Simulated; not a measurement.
# How long does r²SCAN take for Sc2As3Se3?

The system is a crystal of composition Sc2As3Se3. A run at the r²SCAN level (8 atoms, 8×8×2 k mesh) needed 42 s, on 1 thread of an Intel Xeon 6975P-C (Granite Rapids).

Cell: 8 atoms, space group Pmmm, edges of 3.647, 3.755 and 15.520 Å, angles of 90°, 26.57 Å³ per atom. Single points with forces and stress, run with an electronic-structure code. Settings: no spin polarisation. Each one ran with 1 thread of an Intel Xeon 6975P-C (Granite Rapids).

| Method | Basis | k mesh | Gap (eV) | Pressure (GPa) | Largest force (eV/Å) | Wall time |
| --- | --- | --- | --- | --- | --- | --- |
| PBE | PAW, 420 eV | 6×6×2 | none | 0.1 | 0.027 | 12 s |
| r²SCAN | PAW, 500 eV | 8×8×2 | none | −1.1 | 0.045 | 42 s |

No cost ratio is given, since the runs differ in settings.

The r²SCAN run was launched with `dft run input.yaml --threads 1 --pin off --max-ram 2560MiB --backend cpu --events-out ev --progress --plain --runs-dir out`.

Times are wall-clock times, each measured once on a shared host, where other jobs can slow it. The times of the program are those of a development build of December 2026. The results hold for the settings shown, and need not be converged.
